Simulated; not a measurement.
How long does CCSD(T) take for C3H5FSi?

C3H5FSi has 10 atoms, and is taken here as neutral and with spin multiplicity 1. A run at the CCSD(T)/def2-TZVPP level (236 basis functions) needed 88 s, on 4 threads of an Arm Neoverse V1.

Neighbour distances include: Si–C 1.86 to 2.33 Å, C–F 1.39 Å, C–C 1.34 to 1.51 Å, Si–H 1.49 Å. Single points, run with an electronic-structure code. Each run used 4 threads of an Arm Neoverse V1.

Method     Basis                       Energy (hartree)  Correlation energy (hartree)  HOMO–LUMO gap (eV)  Dipole (D)  Wall time  Notes
PBE-D4     def2-TZVPP (236 functions)  −506.30654        –                             4.88                1.71        2.1 s      also forces
r²SCAN-D4  def2-TZVPP (236 functions)  −506.56197        –                             5.36                1.79        4.0 s      also forces
B3LYP-D4   def2-TZVPP (236 functions)  −506.73790        –                             6.80                1.87        3.6 s      also forces
PBE0-D4    def2-TZVPP (236 functions)  −506.34688        –                             7.24                –           2.3 s
ωB97X-V    def2-TZVPP (236 functions)  −506.58913        –                             11.83               –           6.0 s
B2PLYP     def2-TZVPP (236 functions)  −506.41893        –                             –                   –           4.3 s      9 frozen orbitals
MP2        def2-QZVPP (448 functions)  −505.85310        −0.90792                      –                   –           17 s       9 frozen orbitals
CCSD(T)    def2-TZVPP (236 functions)  −505.84403        −0.91723                      –                   –           88 s       9 frozen orbitals

At the same numerical settings on the same kind of machine, r²SCAN-D4/def2-TZVPP took about 1.8 times as long as PBE-D4/def2-TZVPP, and B3LYP-D4/def2-TZVPP about 1.7 times. No ratio to PBE-D4/def2-TZVPP is drawn for the other higher levels, since the runs differ in settings.

The CCSD(T)/def2-TZVPP run was launched with:
    dft run in.yaml --threads 4 --pin off --events-out ev --progress --plain --max-ram 10444MiB

Times are wall-clock times, each measured once on a host shared with other jobs, which makes it rough. The program was a development build of December 2026, and later builds may differ in speed. Unless noted, its times include a search for a lower state from other starts. Results belong to these settings; their convergence is not shown here.
